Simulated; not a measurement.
How long does CCSD(T) take for Pt2Au2?

Pt2Au2 has 4 atoms, and is taken here as neutral and with spin multiplicity 1. A run at the CCSD(T)/def2-SVP level (128 basis functions) needed 2.0 min, on 4 threads of an Arm Neoverse V2, building on an earlier run. Every run below took under five minutes.

Neighbour distances: Pt–Au 2.50 to 2.74 Å, Pt–Pt 2.43 Å. Single points, run with an electronic-structure code. Settings: no search from other starts; core potential; started from an earlier run. Each one ran with 4 threads of an Arm Neoverse V2.

Method     Basis                      Energy (hartree)  Correlation energy (hartree)  HOMO–LUMO gap (eV)  Dipole (D)  Wall time  Notes
PBE-D4     def2-TZVP (160 functions)  −510.38691        –                             0.01                1.88        3.3 s      also forces
revPBE-D4  def2-TZVP (160 functions)  −510.56198        –                             0.04                –           2.6 s
r²SCAN-D4  def2-TZVP (160 functions)  −510.41484        –                             0.27                –           5.5 s
HSE06-D4   def2-TZVP (160 functions)  −510.15917        –                             1.39                –           3.8 s
LC-ωPBE    def2-TZVP (160 functions)  −510.19340        –                             6.62                –           8.0 s
PBE0-D4    def2-TZVP (160 functions)  −510.15934        –                             2.15                –           3.8 s
PBE-QIDH   def2-TZVP (160 functions)  −509.41030        –                             –                   –           8.0 s      no frozen orbitals
MP2        def2-TZVP (160 functions)  −508.20581        −1.81115                      –                   –           3.6 s      no frozen orbitals
RPA@PBE    def2-TZVP (160 functions)  −508.55579        −2.26199                      –                   –           17 s       no frozen orbitals
CCSD(T)    def2-SVP (128 functions)   −507.78546        −1.42321                      –                   –           2.0 min    no frozen orbitals

No ratio to PBE-D4/def2-TZVP is drawn for the higher levels, since the runs differ in settings.

The CCSD(T)/def2-SVP run was launched with:
    dft run in.yaml --threads 4 --pin off --events-out ev --progress --plain --max-ram 3916MiB

Times are wall-clock times, each measured once on a shared host, where other jobs can slow it. The program was a development build of December 2026, and later builds may differ in speed. The results hold for the settings shown, and need not be converged.
